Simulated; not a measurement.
# C2H5O at 6 levels of theory: results, times and hardware

C2H5O has 8 atoms, and is taken here with a charge of −1 and with spin multiplicity 1. A run at the CCSD(T)/def2-TZVPPD level (199 basis functions) finished in 64 s, on 2 threads of an Arm Neoverse V2.

Neighbour distances: C–O 1.23 Å, C–H 1.09 to 1.22 Å. No bond of normal length joins CH4 and CHO, which come within 2.47 Å. Single points, run with an electronic-structure code. Settings: def2-TZVPPD (199 functions). Hardware for each run: 2 threads of an Arm Neoverse V2.

| Method | Energy (hartree) | Correlation energy (hartree) | HOMO–LUMO gap (eV) | Wall time | Notes |
| --- | --- | --- | --- | --- | --- |
| PBE-D4 | −154.25766 | – | – | 2.2 s |  |
| r²SCAN-D4 | −154.35125 | – | – | 4.0 s |  |
| B3LYP-D4 | −154.46255 | – | – | 2.6 s |  |
| PBE0-D4 | −154.25895 | – | 2.32 | 2.5 s |  |
| ωB97M-V | −154.37065 | – | – | 9.0 s |  |
| CCSD(T) | −154.13905 | −0.65772 | – | 64 s | 3 frozen orbitals |

At the same numerical settings on the same kind of machine, r²SCAN-D4 took about 1.8 times as long as PBE-D4, ωB97M-V about 4.0 times and CCSD(T) about 28 times. The highest filled level lies above zero in at least one run, where the extra charge is then held only by the finite basis.

The CCSD(T) run was launched with `dft run in.yaml --threads 2 --pin off --events-out ev --progress --plain --max-ram 4352MiB`.

Each time is the wall time of a single run on a shared host, where other jobs can slow it. The times of the program are those of a development build of December 2026. Unless noted, its times include a search for a lower state from other starts. The results hold for the settings shown, and need not be converged.
